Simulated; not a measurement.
# How long does CCSD(T) take for Si2N2H2?

Si2N2H2 (SMILES N=[SiH]N=[Si]) has 6 atoms, and is taken here as neutral and with spin multiplicity 1. A run at the CCSD(T)/def2-TZVP level (148 basis functions) took 27 s, on 1 thread of an Intel Xeon at 2.7 GHz. Every run below took under a minute.

Neighbour distances: Si–N 1.58 to 1.71 Å, Si–H 1.48 Å, N–H 1.02 Å. Single points, computed with an electronic-structure code. Each one ran with 1 thread of an Intel Xeon at 2.7 GHz.

| Method | Basis | Energy (hartree) | Correlation energy (hartree) | HOMO–LUMO gap (eV) | Dipole (D) | Wall time | Notes |
| --- | --- | --- | --- | --- | --- | --- | --- |
| PBE0 | def2-TZVPD (178 functions) | −689.37317 | – | 4.55 | 4.89 | 6.3 s | also forces |
| CCSD(T) | def2-TZVP (148 functions) | −688.63969 | −0.65919 | – | – | 27 s | 12 frozen orbitals |

No cost ratio is given, since the runs differ in settings.

Another geometry was used too. Neighbour distances: Si–N 1.61 to 1.70 Å, Si–H 1.45 Å, N–H 1.01 Å. Single point, run with an electronic-structure code. Settings: def2-SVP (74 functions); no search from other starts. r²SCAN-D4 took 1.5 s on 1 thread of an Intel Xeon at 2.7 GHz. Result: energy −689.29258 hartree, HOMO–LUMO gap 3.01 eV.

The CCSD(T)/def2-TZVP run was launched with `dft run input.yaml --threads 1 --pin off --max-ram 2610MiB --events-out events.jsonl --progress --plain --runs-dir runs`.

Times are wall-clock times, each measured once on a host shared with other jobs, which makes it rough. The program was a development build of December 2026, and later builds may differ in speed. Unless noted, its times include a search for a lower state from other starts. Results belong to these settings; their convergence is not shown here.
